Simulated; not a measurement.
What r²SCAN and CCSD(T) cost for GaSiH2OClF2

GaSiH2OClF2 (SMILES [F][GaH][O][SiH](F)Cl) has 8 atoms, and is taken here as neutral and with spin multiplicity 1. A run at the CCSD(T)/def2-SVP level (120 basis functions) took 25 s, on 2 threads of an Arm Neoverse V2. Every run below took under a minute.

Neighbour distances include: Ga–F 1.74 Å, Ga–O 1.78 Å, Si–Cl 2.06 Å, Si–F 1.61 Å. Single points, computed with an electronic-structure code. Each run used 2 threads of an Arm Neoverse V2.

Method   Basis                       Energy (hartree)  Correlation energy (hartree)  HOMO–LUMO gap (eV)  Dipole (D)  Wall time  Notes
PBE0     def2-SVPD (174 functions)   −2949.42954       –                             7.99                3.50        9.3 s      also forces
MP2      def2-TZVPP (253 functions)  −2948.25953       −1.25844                      –                   –           9.6 s      22 frozen orbitals
CCSD(T)  def2-SVP (120 functions)    −2947.15073       −1.02383                      –                   –           25 s       22 frozen orbitals

No ratio to PBE0/def2-SVPD is drawn for MP2/def2-TZVPP or CCSD(T)/def2-SVP, since the runs differ in settings.

Another geometry was used too. Neighbour distances include: Ga–F 1.74 Å, Ga–O 1.74 Å, Si–Cl 1.98 Å, Si–F 1.60 Å. Single point, run with an electronic-structure code. Settings: def2-SVP (120 functions); no search from other starts. r²SCAN-D4 took 3.3 s on 2 threads of an Arm Neoverse V2. Result: energy −2950.00919 hartree, HOMO–LUMO gap 6.74 eV.

The CCSD(T)/def2-SVP run was launched with:
    dft run input.yaml --threads 2 --pin off --max-ram 4350MiB --events-out events.jsonl --progress --plain --runs-dir runs

Each time is the wall time of a single run on a shared host, where other jobs can slow it. The times of the program are those of a development build of December 2026. Unless noted, its times include a search for a lower state from other starts. Results belong to these settings; their convergence is not shown here.
